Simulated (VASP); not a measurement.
# Nb (Im-3m) in VASP: further runs

Nb is run at these levels: PBEsol, AM05, optB88-vdW; tasks: vibrations by perturbation theory, elastic constants, equation of state.

Everything below comes from runs of VASP 6.6.1. Logs are shortened: lines on timing, memory, paths and dates and some standing lists are left out, and cuts for length are marked.

### 1 The cell of the first run

The structure is cubic, space group Im-3m (No. 229). Conventional cell: a = 3.328 Å, b = 3.328 Å, c = 3.328 Å, α = 90.00°, β = 90.00°, γ = 90.00°. Nb (site symmetry m-3m) has 14 Nb at 2.88 to 3.33 Å within 3.8 Å.

### 2 Vibrations by perturbation theory, PBEsol

Contents of INCAR:

```
SYSTEM = Nb
ALGO = Normal
EDIFF = 1E-8
ENCUT = 500
GGA = PS
GGA_COMPAT = .FALSE.
IBRION = 8
ISIF = 2
ISMEAR = -1
LASPH = .TRUE.
LCHARG = .FALSE.
LREAL = .FALSE.
LWAVE = .FALSE.
NELM = 120
NSW = 1
PREC = Accurate
SIGMA = 0.05
```

Contents of KPOINTS:

```
k-points
0
G
  10 10 10
  0 0 0
```

Contents of POSCAR:

```
Nb
1.0
   -1.6639500000      1.6639500000      1.6639500000
    1.6639500000     -1.6639500000      1.6639500000
    1.6639500000      1.6639500000     -1.6639500000
Nb
1
Direct
    0.0000000000      0.0000000000      0.0000000000
```

Potentials or basis: VASP PAW PBE potentials, release 64 (Nb_sv).

The run is started by

```bash
$ cat potpaw_PBE.64/Nb_sv/POTCAR > POTCAR
$ mpirun -np 1 vasp_std > vasp.out
```

OUTCAR:

```text
SYSTEM = Nb
   EDIFF = 1E-8
   ENCUT = 500
   GGA = PS
   IBRION = 8
   ISIF = 2
   ISMEAR = -1
   LASPH = .TRUE.
   LREAL = .FALSE.
   NELM = 120
   NSW = 1
   PREC = Accurate

 ion  position               nearest neighbor table
   1  0.000  0.000  0.000-

  LATTYP: Found a body centered cubic cell.
 ALAT       =     3.3279000000

  Lattice vectors:

 A1 = (  -1.6639500000,   1.6639500000,   1.6639500000)
 A2 = (   1.6639500000,  -1.6639500000,   1.6639500000)
 A3 = (   1.6639500000,   1.6639500000,  -1.6639500000)

Analysis of symmetry for initial positions (statically):
=====================================================================
 Subroutine PRICEL returns:
 Original cell was already a primitive cell.

 Routine SETGRP: Setting up the symmetry group for a
 body centered cubic supercell.

 Subroutine GETGRP returns: Found 48 space group operations
 (whereof 48 operations were pure point group operations)
 out of a pool of 48 trial point group operations.

The static configuration has the point symmetry O_h .

Analysis of symmetry for dynamics (positions and initial velocities):
=====================================================================
 Subroutine PRICEL returns:
 Original cell was already a primitive cell.

 Routine SETGRP: Setting up the symmetry group for a
 body centered cubic supercell.

 Subroutine GETGRP returns: Found 48 space group operations
 (whereof 48 operations were pure point group operations)
 out of a pool of 48 trial point group operations.

The dynamic configuration has the point symmetry O_h .

 Subroutine INISYM returns: Found 48 space group operations
 (whereof 48 operations are pure point group operations),
 and found     1 'primitive' translations

[... 462 lines left out ...]

------------------------ aborting loop because EDIFF is reached ----------------------------------------

  FORCE on cell =-STRESS in cart. coord.  units (eV):
  Direction    XX          YY          ZZ          XY          YZ          ZX
  --------------------------------------------------------------------------------------
  -------------------------------------------------------------------------------------
  Total       -0.9655399     -0.9655399     -0.9655399     -0.0000000     -0.0000000      0.0000000
  in kB      -83.9459988    -83.9459988    -83.9459988     -0.0000000     -0.0000000      0.0000000
  external PRESSURE =     -83.9459988 kB  Pullay stress =       0.0000000 kB

 VOLUME and BASIS-vectors are now :
 -----------------------------------------------------------------------------
  energy-cutoff  :      500.00
  volume of cell :       18.43
      direct lattice vectors                 reciprocal lattice vectors
    -1.663950000  1.663950000  1.663950000     0.000000000  0.300489798  0.300489798
     1.663950000 -1.663950000  1.663950000     0.300489798  0.000000000  0.300489798
     1.663950000  1.663950000 -1.663950000     0.300489798  0.300489798  0.000000000

 POSITION                                       TOTAL-FORCE (eV/Angst)
 -----------------------------------------------------------------------------------
      0.00000      0.00000      0.00000         0.000000      0.000000     -0.000000
 -----------------------------------------------------------------------------------
    total drift:                                0.000000     -0.000000     -0.000000

  FREE ENERGIE OF THE ION-ELECTRON SYSTEM (eV)
  ---------------------------------------------------
  free  energy   TOTEN  =       -10.9105274539 eV

  energy  without entropy=      -10.8946526005  energy(sigma->0) =      -10.90259003

[... ionic steps 2 to 3 ...]

--------------------------------------- Ionic step        4  -------------------------------------------

 Free energy of the ion-electron system (eV)
  ---------------------------------------------------
  ---------------------------------------------------
  free energy    TOTEN  =        -0.42407770 eV

  energy without entropy =       -0.42407770

------------------------ aborting loop because EDIFF is reached ----------------------------------------

 INTERNAL STRAIN TENSOR  FOR ION    1  DIRECTION 1   (eV/Angst):
 -----------------------------------------------------------------------------
     0.03657 -0.00000  0.00000
     0.00000  0.01105  0.00000
     0.00000  0.00000  0.01105

 INTERNAL STRAIN TENSOR FOR ION    1 for displacements in x,y,z  (eV/Angst):
          X           Y           Z          XY          YZ          ZX
  --------------------------------------------------------------------------------
  x     0.00000     0.00000     0.00000     0.00000     0.00000     0.00000
  y     0.00000     0.00000     0.00000     0.00000     0.00000     0.00000
  z     0.00000     0.00000     0.00000     0.00000     0.00000     0.00000

 SECOND DERIVATIVES (NOT SYMMETRIZED)
 ------------------------------------
               1X          1Y          1Z
  1X     0.033744    0.000000    0.000000
  1Y     0.000000    0.033744    0.000000
  1Z     0.000000    0.000000    0.033744

 Eigenvectors and eigenvalues of the dynamical matrix
 ----------------------------------------------------

   1 f/i=    0.297934 THz     1.871973 2PiTHz    9.937999 cm-1     1.232154 meV
             X         Y         Z           dx          dy          dz
      0.000000  0.000000  0.000000     1.000000    0.000000    0.000000

   2 f/i=    0.297934 THz     1.871973 2PiTHz    9.937999 cm-1     1.232154 meV
             X         Y         Z           dx          dy          dz
      0.000000  0.000000  0.000000     0.000000    1.000000    0.000000

   3 f/i=    0.297934 THz     1.871973 2PiTHz    9.937999 cm-1     1.232154 meV
             X         Y         Z           dx          dy          dz
      0.000000  0.000000  0.000000     0.000000    0.000000    1.000000

--------------------------------------------------------------------------------------------------------

 ELASTIC MODULI CONTR FROM IONIC RELAXATION (kBar)
 Direction    XX          YY          ZZ          XY          YZ          ZX
 --------------------------------------------------------------------------------
 XX           0.0000      0.0000      0.0000      0.0000      0.0000      0.0000
 YY           0.0000      0.0000      0.0000      0.0000      0.0000      0.0000
 ZZ           0.0000      0.0000      0.0000      0.0000      0.0000      0.0000
 XY           0.0000      0.0000      0.0000      0.0000      0.0000      0.0000
 YZ           0.0000      0.0000      0.0000      0.0000      0.0000      0.0000
 ZX           0.0000      0.0000      0.0000      0.0000      0.0000      0.0000
 --------------------------------------------------------------------------------
```

Run time: 37 s. Hardware: 1 thread of AMD EPYC 9R45 (Zen 5), shared host; peak memory 0.14 GiB.

Caveat: the cell stands under pressure or tension, which shifts response properties; the PAW data sets were made with another functional, which shifts forces and pressure a little.

### 3 Elastic constants, PBEsol

Contents of INCAR:

```
  ALGO = Normal
  EDIFF = 1E-8
  ENCUT = 500
  GGA = PS
  GGA_COMPAT = False
  IBRION = 6
  ISIF = 3
  ISMEAR = -1
  LASPH = True
  LCHARG = True
  LREAL = False
  LWAVE = False
  NBANDS = 12
  NELM = 120
  NFREE = 2
  NSW = 1
  POTIM = 0.015
  PREC = Accurate
  SIGMA = 0.05
```

Contents of KPOINTS:

```
k-points
0
Gamma
  10 10 10
```

POSCAR is that of step 2.

Potentials or basis: VASP PAW PBE potentials, release 64 (Nb_sv).

The run is started by

```bash
$ cat potpaw_PBE.64/Nb_sv/POTCAR > POTCAR
$ mpirun -np 1 vasp_std > vasp.out
```

Wall time 3.8 min (1 thread of AMD EPYC 9R45 (Zen 5), shared host); peak memory 0.2 GiB.

It converged, with:

```yaml
Elastic_constants_C11_C12_C44: 186, 125, -3 GPa
Voigt_bulk_modulus: 146 GPa
```

Elastic tensor in Voigt notation (GPa, in the Cartesian axes of the cell as first typed):
```
186 125 125   0   0   0
125 186 125   0   0   0
125 125 186   0   0   0
  0   0   0  -3   0   0
  0   0   0   0  -3   0
  0   0   0   0   0  -3
```

Clamped-ion elastic tensor (GPa):
```
186 125 125   0   0   0
125 186 125   0   0   0
125 125 186   0   0   0
  0   0   0  -3   0   0
  0   0   0   0  -3   0
  0   0   0   0   0  -3
```

Note on the elastic constants: the cell is under a tension of 8.4 GPa (a pressure of −8.4 GPa), the mean of the first three numbers on the first "in kB" line of OUTCAR. That line isn't among those quoted here. With IBRION = 6, VASP's tables follow a convention in which the nine constants of the upper-left block (C11, C12, …, C33) lack the cell's pressure, while stability, moduli and sound speeds follow from the slopes of stress against strain, which include it. So 8.4 GPa was taken from those nine, and the others, such as C44, are unchanged. That makes C11 186 GPa in place of 194, and the Voigt bulk modulus 146 GPa in place of 154.

Caveat: the cell is under stress, which shifts elastic constants; the elastic tensor has a negative eigenvalue, so either the cell is unstable as it stands or the mesh is too thin; the PAW data sets were made with another functional, which shifts forces and pressure a little.

### 4 Equation of state, AM05

Contents of POSCAR.step1:

```
Nb
1.0
   -1.6124542557      1.6124542557      1.6124542557
    1.6124542557     -1.6124542557      1.6124542557
    1.6124542557      1.6124542557     -1.6124542557
Nb
1
Direct
    0.0000000000      0.0000000000      0.0000000000
```

Contents of POSCAR.step2:

```
Nb
1.0
   -1.6299823056      1.6299823056      1.6299823056
    1.6299823056     -1.6299823056      1.6299823056
    1.6299823056      1.6299823056     -1.6299823056
Nb
1
Direct
    0.0000000000      0.0000000000      0.0000000000
```

Contents of POSCAR.step3:

```
Nb
1.0
   -1.6471412750      1.6471412750      1.6471412750
    1.6471412750     -1.6471412750      1.6471412750
    1.6471412750      1.6471412750     -1.6471412750
Nb
1
Direct
    0.0000000000      0.0000000000      0.0000000000
```

Contents of POSCAR.step4:

```
Nb
1.0
   -1.6639500000      1.6639500000      1.6639500000
    1.6639500000     -1.6639500000      1.6639500000
    1.6639500000      1.6639500000     -1.6639500000
Nb
1
Direct
    0.0000000000      0.0000000000      0.0000000000
```

Contents of POSCAR.step5:

```
Nb
1.0
   -1.6804258240      1.6804258240      1.6804258240
    1.6804258240     -1.6804258240      1.6804258240
    1.6804258240      1.6804258240     -1.6804258240
Nb
1
Direct
    0.0000000000      0.0000000000      0.0000000000
```

Contents of POSCAR.step6:

```
Nb
1.0
   -1.6965847559      1.6965847559      1.6965847559
    1.6965847559     -1.6965847559      1.6965847559
    1.6965847559      1.6965847559     -1.6965847559
Nb
1
Direct
    0.0000000000      0.0000000000      0.0000000000
```

Contents of POSCAR.step7:

```
Nb
1.0
   -1.7124416073      1.7124416073      1.7124416073
    1.7124416073     -1.7124416073      1.7124416073
    1.7124416073      1.7124416073     -1.7124416073
Nb
1
Direct
    0.0000000000      0.0000000000      0.0000000000
```

Contents of INCAR:

```
  ALGO = Normal
  EDIFF = 1E-7
  ENCUT = 570
  GGA = AM
  GGA_COMPAT = False
  ISIF = 2
  ISMEAR = 1
  LASPH = True
  LCHARG = False
  LREAL = False
  LWAVE = False
  NELM = 120
  NSW = 0
  PREC = Accurate
  SIGMA = 0.1
```

Contents of KPOINTS:

```
k-points
0
Gamma
  14 14 14
```

Potentials or basis: VASP PAW PBE potentials, release 64 (Nb_sv_GW).

The run is started by

```bash
$ cat potpaw_PBE.64/Nb_sv_GW/POTCAR > POTCAR
$ cp POSCAR.step1 POSCAR
$ mpirun -np 1 vasp_std > vasp.out
$ cp POSCAR.step2 POSCAR
$ mpirun -np 1 vasp_std > vasp.out
$ cp POSCAR.step3 POSCAR
$ mpirun -np 1 vasp_std > vasp.out
$ cp POSCAR.step4 POSCAR
$ mpirun -np 1 vasp_std > vasp.out
$ cp POSCAR.step5 POSCAR
$ mpirun -np 1 vasp_std > vasp.out
$ cp POSCAR.step6 POSCAR
$ mpirun -np 1 vasp_std > vasp.out
$ cp POSCAR.step7 POSCAR
$ mpirun -np 1 vasp_std > vasp.out
```

Wall time 71 s (1 thread of Intel Xeon 6975P-C (Granite Rapids), shared host); peak memory 0.16 GiB.

Results (log left out):

| Quantity | Value |
| --- | --- |
| Equilibrium volume | 17.47 Å³/atom |
| Bulk modulus | 175 GPa |
| Pressure derivative of the bulk modulus | 3.4 |

Energy against volume, from the lowest point:
| volume (Å³/atom) | energy (meV/atom) |
| --- | --- |
| 16.770 | 15.77 |
| 17.322 | 0.00 |
| 17.875 | 4.29 |
| 18.428 | 25.78 |
| 18.981 | 62.16 |
| 19.534 | 111.61 |
| 20.087 | 172.65 |

Caveat: the PAW data sets were made with another functional, which shifts forces and pressure a little.

### 5 Equation of state, optB88-vdW

POSCAR.step1 is that of step 4.

POSCAR.step2 is that of step 4.

POSCAR.step3 is that of step 4.

POSCAR.step4 is that of step 4.

POSCAR.step5 is that of step 4.

POSCAR.step6 is that of step 4.

POSCAR.step7 is that of step 4.

Contents of INCAR:

```
  AGGAC = 0.0
  ALGO = Normal
  EDIFF = 1E-7
  ENCUT = 620
  GGA = BO
  GGA_COMPAT = False
  ISIF = 2
  ISMEAR = 2
  LASPH = True
  LCHARG = False
  LREAL = False
  LUSE_VDW = True
  LWAVE = False
  NELM = 120
  NSW = 0
  PARAM1 = 0.1833333333
  PARAM2 = 0.22
  PREC = Accurate
  SIGMA = 0.05
```

Contents of KPOINTS:

```
Automatic mesh
0
Gamma
  22 22 22
  0 0 0
```

Potentials or basis: VASP PAW PBE potentials, release 64 (Nb_sv).

The run is started by

```bash
$ cat potpaw_PBE.64/Nb_sv/POTCAR > POTCAR
$ cp POSCAR.step1 POSCAR
$ mpirun -np 1 vasp_std > vasp.out
$ cp POSCAR.step2 POSCAR
$ mpirun -np 1 vasp_std > vasp.out
$ cp POSCAR.step3 POSCAR
$ mpirun -np 1 vasp_std > vasp.out
$ cp POSCAR.step4 POSCAR
$ mpirun -np 1 vasp_std > vasp.out
$ cp POSCAR.step5 POSCAR
$ mpirun -np 1 vasp_std > vasp.out
$ cp POSCAR.step6 POSCAR
$ mpirun -np 1 vasp_std > vasp.out
$ cp POSCAR.step7 POSCAR
$ mpirun -np 1 vasp_std > vasp.out
```

Run time: 3.2 min. Hardware: 1 thread of Intel Xeon 6975P-C (Granite Rapids), shared host; peak memory 0.33 GiB.

The run converged. Its results:

```yaml
Equilibrium_volume: 18.04 Å³/atom
Bulk_modulus: 174 GPa
Pressure_derivative_of_the_bulk_modulus: 3.7
```

Energy against volume, from the lowest point:
```tsv
volume (Å³/atom)	energy (meV/atom)
16.770	53.30
17.322	15.57
17.875	0.00
18.428	3.55
18.981	23.80
19.534	58.47
20.087	105.57
```

Caveat: the PAW data sets were made with another functional, which shifts forces and pressure a little.

### 6 The runs side by side

```csv
task,level,potentials or basis,k mesh,cutoff (eV),smearing,dipole correction,ions in elastic constants,tolerance level,purpose,V0 of scaled cells (Å³/atom),B0 (GPa)
vibrations by perturbation theory,PBEsol,"VASP PAW PBE potentials, release 64 (Nb_sv)",10 × 10 × 10,500,fermi-dirac 0.05 eV,no,-,-,-,-,-
elastic constants,PBEsol,"VASP PAW PBE potentials, release 64 (Nb_sv)",10 × 10 × 10,500,fermi-dirac 0.05 eV,no,relaxed,-,-,-,-
equation of state,AM05,"VASP PAW PBE potentials, release 64 (Nb_sv_GW)",14 × 14 × 14,570,methfessel-paxton 0.1 eV,-,-,standard,choice of potentials,17.47,175
equation of state,optB88-vdW,"VASP PAW PBE potentials, release 64 (Nb_sv)",22 × 22 × 22,620,methfessel-paxton of order 2 0.05 eV,-,-,standard,equation of state,18.04,174
```

Alike in all rows: no spin polarisation; cell as given.

Caveats: the PAW data sets were made with another functional, which shifts forces and pressure a little; the cell stands under pressure or tension, which shifts response properties (at least some runs); the cell is under stress, which shifts elastic constants (at least some runs); the elastic tensor has a negative eigenvalue, so either the cell is unstable as it stands or the mesh is too thin (at least some runs).

Absolute energies hang on the potentials; compare differences alone.
